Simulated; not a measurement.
# Timings for C25H27N3Si2: PBE, PBE0 and more

C25H27N3Si2 (SMILES C[Si](C)(C)C#Cc1ccc(-c2ccc(-c3ccc(C#C[Si](C)(C)C)nc3)nc2)nc1) has 57 atoms, and is taken here as neutral and with spin multiplicity 1. A run at the PBE0-D4/def2-TZVP level (1104 basis functions) needed 14 s, on one NVIDIA H100 GPU and 2 threads of an AMD EPYC 7R13 (Zen 3), building on an earlier run. Every run below took under a minute.

Neighbour distances: Si–C 1.85 to 1.88 Å, C–N 1.32 to 1.35 Å, C–C 1.23 to 1.48 Å, C–H 1.09 to 1.10 Å. Single points, computed with an electronic-structure code. Settings: def2-TZVP (1104 functions); no search from other starts; density fitting; started from an earlier run. Each run used one NVIDIA H100 GPU and 2 threads of an AMD EPYC 7R13 (Zen 3).
- PBE-D4: 8.5 s; energy −1710.89691 hartree, HOMO–LUMO gap 2.43 eV
- r²SCAN-D4: 12 s; energy −1711.90268 hartree, HOMO–LUMO gap 2.63 eV
- PBE0-D4 (also forces): 14 s; energy −1711.03932 hartree, HOMO–LUMO gap 3.90 eV, dipole 3.42 D

No ratio to PBE-D4 is drawn for r²SCAN-D4 or PBE0-D4, because of different settings or a start from an earlier run.

The PBE0-D4 run was launched with `dft run in.yaml --threads 2 --pin off --events-out ev --progress --plain --max-ram 32768MiB --backend cuda --devices 0, --max-vram 18GiB`.

Each time is the wall time of a single run on a host shared with other jobs, which makes it rough. Other jobs may have used the GPU too. The program was a development build of December 2026, and later builds may differ in speed. The results hold for the settings shown, and need not be converged.
